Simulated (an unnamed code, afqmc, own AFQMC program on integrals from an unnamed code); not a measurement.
CHB at 17 levels of theory: results, times and hardware

CHB has 3 atoms, and is taken here as neutral and with spin multiplicity 3, which need not be its ground state. A run at the CCSD(T)/def2-QZVPP level (144 basis functions) took 33 s in the unnamed code, on 4 threads of an Arm Neoverse V1.

Neighbour distances: B–C 1.45 Å, B–H 1.18 Å. The geometry need not be a minimum. Single points, computed with the unnamed code.

Method          Basis                       Energy (hartree)  Correlation energy (hartree)  Wall time  Hardware                                           Notes
BLYP            6-31G (20 functions)        −63.28498         –                             1.8 s      1 thread, Arm Neoverse V1                          unrestricted
PBE             6-31G (20 functions)        −63.20947         –                             1.5 s      1 thread, Arm Neoverse V1                          unrestricted
B97M-V          6-31G (20 functions)        −63.31949         –                             6.0 s      1 thread, Arm Neoverse V1                          unrestricted
r²SCAN          6-31G (20 functions)        −63.26335         –                             4.5 s      1 thread, Arm Neoverse V1                          unrestricted
HF              6-31G (20 functions)        −62.92406         –                             0.18 s     1 thread, Arm Neoverse V1                          unrestricted
B3LYP           6-31G (20 functions)        −63.31339         –                             0.51 s     1 thread, Arm Neoverse V1                          unrestricted
PBE0            6-31G (20 functions)        −63.21860         –                             0.51 s     1 thread, Arm Neoverse V1                          unrestricted
ωB97M-V         6-31G (20 functions)        −63.27837         –                             1.7 s      1 thread, Arm Neoverse V1                          unrestricted
B2PLYP          6-31G (20 functions)        −63.21241         –                             0.60 s     1 thread, Arm Neoverse V1                          2 frozen orbitals; unrestricted
MP2             6-31G (20 functions)        −63.01306         −0.09437                      0.27 s     1 thread, Arm Neoverse V2                          2 frozen orbitals; restricted open-shell; no search from other starts; also forces
RPA@PBE         6-31G (20 functions)        −63.11912         −0.20933                      2.8 s      1 thread, Arm Neoverse V1                          2 frozen orbitals; unrestricted
SC-NEVPT2(6,8)  6-31G (20 functions)        −63.05126         –                             18 s       1 thread, Arm Neoverse V1                          frozen core; restricted open-shell; density fitting; scalar-relativistic; also forces
CCSD(T)         6-31G (20 functions)        −63.04457         −0.12051                      0.99 s     1 thread, Arm Neoverse V1                          2 frozen orbitals; unrestricted
CCSD(T)         def2-TZVPP (76 functions)   −63.18889         −0.21616                      4.2 s      1 × NVIDIA H100 + 1 thread, AMD EPYC 7R13 (Zen 3)  2 frozen orbitals; unrestricted
CCSD(T)         def2-QZVPP (144 functions)  −63.20209         −0.22691                      33 s       4 threads, Arm Neoverse V1                         2 frozen orbitals; unrestricted
CCSDT(Q)        6-31G (20 functions)        −63.04632         −0.12226                      3.6 s      1 thread, Arm Neoverse V1                          2 frozen orbitals; unrestricted
CCSDTQ          6-31G (20 functions)        −63.04631         −0.12225                      28 s       1 thread, Arm Neoverse V1                          2 frozen orbitals; unrestricted
full CI         6-31G (20 functions)        −63.04634         –                             30 s       1 thread, Arm Neoverse V1                          2 frozen orbitals; restricted open-shell

No ratio to PBE/6-31G is drawn for the higher levels, because of different hardware or settings or searches for a lower state. ⟨S²⟩ of the unrestricted determinant reaches 2.41, against 2.00 for a pure spin state. CCSDTQ/6-31G lies 1.74 millihartree below CCSD(T)/6-31G. The T1 diagnostic reaches 0.078, so coupled cluster is less dependable here than usual.

The geometry is the same as above. Single point, run with afqmc (an in-house AFQMC program). Settings: cc-pVDZ (33 functions); unrestricted; 8 correlated electrons; integrals made beforehand. AFQMC/HF (phaseless, with the HF trial state; statistical error 0.85 millihartree) result: energy −63.13516 hartree.

The CCSD(T)/def2-QZVPP run was launched with:
    dft run in.yaml --threads 4 --pin off --events-out ev --progress --plain --max-ram 9574MiB

Each time is the wall time of a single run on a host shared with other jobs, which makes it rough. Other jobs may have used the GPU too. The unnamed code was a development build of December 2026, and later builds may differ in speed. Unless noted, its times include a search for a lower state from other starts. Results belong to these settings; their convergence is not shown here.
